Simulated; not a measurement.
C2H2NNa: results and run times by method

C2H2NNa (SMILES N=[C]1[CH+][Na-]1) has 6 atoms, and is taken here as neutral and with spin multiplicity 1. A run at the r²SCAN-D4/def2-SVP level (67 basis functions) needed 2.0 s, on 1 thread of an Arm Neoverse V1.

Neighbour distances include: Na–C 2.24 to 2.53 Å, C–N 1.25 Å, C–C 1.26 Å, N–H 1.01 Å. Single points, run with an electronic-structure code. Each one ran with 1 thread of an Arm Neoverse V1.

Method     Basis                    Energy (hartree)  Wall time  Notes
r²SCAN-D4  def2-SVP (67 functions)  −294.13309        2.0 s      no search from other starts
HF         STO-3G (26 functions)    −289.43475        0.12 s

No cost ratio is given, since the runs differ in settings.

The r²SCAN-D4/def2-SVP run was launched with:
    dft run input.yaml --threads 1 --pin off --max-ram 2610MiB --events-out events.jsonl --progress --plain --runs-dir runs

Times are wall-clock times, each measured once on a host shared with other jobs, which makes it rough. The program was a development build of December 2026, and later builds may differ in speed. Unless noted, its times include a search for a lower state from other starts. Results belong to these settings; their convergence is not shown here.
